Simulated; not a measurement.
# Ca3Cu2Zn2P4 at 2 levels of theory: results, times and hardware

The system is a crystal of composition Ca3Cu2Zn2P4. A run at the r²SCAN level (11 atoms, 9×9×3 k mesh) finished in 79 s, on 1 thread of an Arm Neoverse V2. Every run below took under five minutes.

Cell: 11 atoms, space group P-3m1, edges of 4.034, 4.034 and 14.604 Å, angles of 90°, 90° and 120°, 18.71 Å³ per atom. Single points with forces, stress, populations and field gradients, computed with an electronic-structure code. Settings: a 9×9×3 k mesh; no spin polarisation. Hardware for each run: 1 thread of an Arm Neoverse V2.

| Method | Basis | Gap (eV) | Pressure (GPa) | Largest force (eV/Å) | Wall time |
| --- | --- | --- | --- | --- | --- |
| PBE | PAW, 550 eV | 0.15 | 0.8 | 0.008 | 61 s |
| r²SCAN | PAW, 500 eV | 0.35 | −0.6 | 0.156 | 79 s |

No cost ratio is given, since the runs differ in settings.

The r²SCAN run was launched with `dft run input.yaml --threads 1 --pin off --max-ram 2560MiB --backend cpu --events-out ev --progress --plain --runs-dir out`.

Times are wall-clock times, each measured once on a shared host, where other jobs can slow it. The times of the program are those of a development build of December 2026. Gaps are read on the k mesh, which can miss the band edges. Results belong to these settings; their convergence is not shown here.
